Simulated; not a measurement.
TiAl11P12: results and run times by method

The system is a supercell of composition TiAl11P12 with a charge of +1 per cell. A run at the HSE06 level (24 atoms, 1×1×1 shifted k mesh) took 12 s, on one NVIDIA H100 GPU and 4 threads of an AMD EPYC 7R13 (Zen 3). Every run below took under a minute.

Cell: 24 atoms, edges of 7.736, 7.736 and 11.604 Å, angles of 60°, 20.46 Å³ per atom. Single point with forces, populations and analysis of states, run with an electronic-structure code. Settings: plane waves to 420 eV with PAW; a 1×1×1 shifted k mesh; no spin polarisation; symmetry off. HSE06 took 12 s on one NVIDIA H100 GPU and 4 threads of an AMD EPYC 7R13 (Zen 3). Result: largest force 0.201 eV/Å.

At one k point in this cell, the results of HSE06 may be off.

Starting cell: 24 atoms, edges of 7.736, 7.736 and 11.604 Å, angles of 60°, 20.46 Å³ per atom. Its atoms' positions may differ from those above. Relaxation of the atoms, run with an electronic-structure code. Further output: populations. Settings: plane waves to 420 eV with PAW; a 1×1×1 shifted k mesh; no spin polarisation; symmetry off. PBEsol took 9.3 s on one NVIDIA H100 GPU and 4 threads of an AMD EPYC 7R13 (Zen 3). Result: gap 1.43 eV.

The HSE06 run was launched with:
    dft run in.yaml --threads 4 --pin off --max-ram 42750MiB --runs-dir r --events-out ev --progress --plain --backend cuda --devices 0, --max-vram 37GiB

Times are wall-clock times, each measured once on a shared host, where other jobs can slow it. Other jobs may have used the GPU too. The program was a development build of December 2026, and later builds may differ in speed. Gaps lie between the cell's highest filled and lowest empty level on the k mesh. The 1×1×1 mesh is coarse, and a denser one would cost more. Results belong to these settings; their convergence is not shown here.
